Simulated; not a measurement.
# Timings for CH6B2N: PBE0 and CCSD(T)

CH6B2N has 10 atoms, and is taken here with a charge of +1 and with spin multiplicity 1. A run at the CCSD(T)/def2-TZVP level (160 basis functions) took 8.7 s, on 2 threads of an Intel Xeon 6975P-C (Granite Rapids). Every run below took under ten seconds.

Neighbour distances include: B–N 1.39 to 1.40 Å, B–C 1.52 Å, B–B 1.81 Å, N–H 1.03 Å. Single points, computed with an electronic-structure code. Hardware for each run: 2 threads of an Intel Xeon 6975P-C (Granite Rapids).

| Method | Basis | Energy (hartree) | Correlation energy (hartree) | HOMO–LUMO gap (eV) | Wall time | Notes |
| --- | --- | --- | --- | --- | --- | --- |
| PBE0 | def2-TZVPD (202 functions) | −145.80219 | – | 9.20 | 2.2 s | also forces |
| CCSD(T) | def2-TZVP (160 functions) | −145.63679 | −0.61016 | – | 8.7 s | 4 frozen orbitals |

No ratio is drawn from the two times, since the runs differ in settings.

The CCSD(T)/def2-TZVP run was launched with `dft run input.yaml --threads 2 --pin off --max-ram 4350MiB --events-out events.jsonl --progress --plain --runs-dir runs`.

Times are wall-clock times, each measured once on a host shared with other jobs, which makes it rough. The program was a development build of December 2026, and later builds may differ in speed. Unless noted, its times include a search for a lower state from other starts. Results belong to these settings; their convergence is not shown here.
